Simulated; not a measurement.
# How long does B2PLYP take for C3Fe?

C3Fe has 4 atoms, and is taken here as neutral and with spin multiplicity 3, which need not be its ground state. A geometry optimisation at the B2PLYP/def2-TZVPP level (157 basis functions) needed 2.9 min, on 4 threads of an Intel Xeon Platinum 8259CL (Cascade Lake). Every run below took under five minutes.

Neighbour distances at the start: Fe–C 1.76 to 1.88 Å, C–C 1.36 Å. Geometry optimisations, run with an electronic-structure code. Settings: unrestricted.

| Method | Basis | Energy (hartree) | Dipole (D) | Wall time | Hardware | Notes |
| --- | --- | --- | --- | --- | --- | --- |
| PBE-D4 | def2-SVP (73 functions) | −1377.19605 | 3.78 | 37 s | 2 threads, Intel Xeon at 2.5 GHz (Skylake/Cascade Lake) |  |
| r²SCAN-D4 | def2-TZVPP (157 functions) | −1377.78125 | 3.87 | 1.9 min | 4 threads, Intel Xeon at 2.7 GHz |  |
| HF | def2-SVP (73 functions) | −1375.54874 | 6.79 | 2.6 min | 2 threads, Intel Xeon at 2.5 GHz (Skylake/Cascade Lake) |  |
| B3LYP-D4 | def2-TZVPP (157 functions) | −1377.88644 | 4.06 | 2.3 min | 4 threads, Intel Xeon at 2.7 GHz |  |
| PBE0-D4 | def2-TZVPP (157 functions) | −1377.47936 | 4.38 | 2.4 min | 4 threads, Intel Xeon at 2.5 GHz (Skylake/Cascade Lake) |  |
| B2PLYP | def2-TZVPP (157 functions) | −1377.56781 | – | 2.9 min | 4 threads, Intel Xeon Platinum 8259CL (Cascade Lake) | 8 frozen orbitals |

No ratio to PBE-D4/def2-SVP is drawn for the higher levels, since the runs differ in hardware and settings. ⟨S²⟩ of the unrestricted determinant reaches 4.56, against 2.00 for a pure spin state.

The B2PLYP/def2-TZVPP run was launched with `dft run input.yaml --threads 4 --pin off --max-ram 10240MiB --backend cpu --events-out ev --progress --plain --runs-dir out`.

Times are wall-clock times, each measured once on a shared host, where other jobs can slow it. The program was a development build of December 2026, and later builds may differ in speed. Unless noted, its times include a search for a lower state from other starts. Results belong to these settings; their convergence is not shown here.
